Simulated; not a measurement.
# What PBE and CCSD(T) cost for CdCl4

CdCl4 has 5 atoms, and is taken here as neutral and with spin multiplicity 1. A run at the CCSD(T)/def2-TZVP level (188 basis functions) finished in 1.7 min, on 4 threads of an Arm Neoverse V2, building on an earlier run. Every run below took under five minutes.

Neighbour distances: Cd–Cl 2.56 Å, Cl–Cl 2.20 Å. Single points, computed with an electronic-structure code. Settings: no search from other starts. Hardware for each run: 4 threads of an Arm Neoverse V2.

| Method | Basis | Energy (hartree) | Correlation energy (hartree) | HOMO–LUMO gap (eV) | Dipole (D) | Wall time | Notes |
| --- | --- | --- | --- | --- | --- | --- | --- |
| LDA | def2-TZVP (188 functions) | −2002.36574 | – | 1.40 | – | 0.85 s | core potential; started from an earlier run |
| PBE-D4 | def2-TZVP (188 functions) | −2007.86150 | – | 1.39 | 0.04 | 1.6 s | core potential; started from an earlier run; also forces |
| r²SCAN-D4 | def2-TZVP (188 functions) | −2008.52062 | – | 1.42 | – | 3.5 s | core potential; started from an earlier run |
| HF | STO-3G (63 functions) | −7229.82236 | – | 4.52 | – | 0.30 s |  |
| LC-ωPBE | def2-TZVP (188 functions) | −2008.04035 | – | 5.30 | – | 2.0 s | core potential; started from an earlier run |
| PBE0-D4 | def2-TZVP (188 functions) | −2007.96629 | – | 2.34 | – | 2.7 s | core potential; started from an earlier run |
| PBE-QIDH | def2-TZVP (188 functions) | −2007.48177 | – | – | – | 3.9 s | 20 frozen orbitals; core potential; started from an earlier run |
| RPA@PBE | def2-TZVP (188 functions) | −2006.66884 | −1.94084 | – | – | 3.5 s | 20 frozen orbitals; core potential; started from an earlier run |
| CCSD(T) | def2-TZVP (188 functions) | −2006.18142 | −1.38401 | – | – | 1.7 min | 20 frozen orbitals; core potential; started from an earlier run |

No ratio to PBE-D4/def2-TZVP is drawn for the higher levels, since the runs differ in settings.

The CCSD(T)/def2-TZVP run was launched with `dft run in.yaml --threads 4 --pin off --events-out ev --progress --plain --max-ram 4787MiB`.

Each time is the wall time of a single run on a shared host, where other jobs can slow it. The program was a development build of December 2026, and later builds may differ in speed. Results belong to these settings; their convergence is not shown here.
